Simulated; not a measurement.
# SiI3F: results and run times by method

SiI3F has 5 atoms, and is taken here with a charge of +1 and with spin multiplicity 2. A run at the PBE0/def2-TZVPD level (260 basis functions) finished in 77 s, on 2 threads of an Arm Neoverse V1. Every run below took under five minutes.

Neighbour distances: Si–I 2.42 Å, Si–F 1.61 Å. Single point, run with an electronic-structure code. Settings: def2-TZVPD (260 functions); unrestricted; core potential. PBE0 took 77 s on 2 threads of an Arm Neoverse V1. Result: energy −1282.18690 hartree.

Another geometry was used too. Neighbour distances: Si–I 2.41 Å, Si–F 1.59 Å. Single point with forces, computed with an electronic-structure code. Settings: def2-TZVP (218 functions); unrestricted; core potential. HF took 1.9 min on 4 threads of an Arm Neoverse V1. Result: energy −1278.25732 hartree.

The PBE0/def2-TZVPD run was launched with `dft run input.yaml --threads 2 --pin off --max-ram 5220MiB --events-out events.jsonl --progress --plain --runs-dir runs`.

Each time is the wall time of a single run on a shared host, where other jobs can slow it. The program was a development build of December 2026, and later builds may differ in speed. Unless noted, its times include a search for a lower state from other starts. The results hold for the settings shown, and need not be converged.
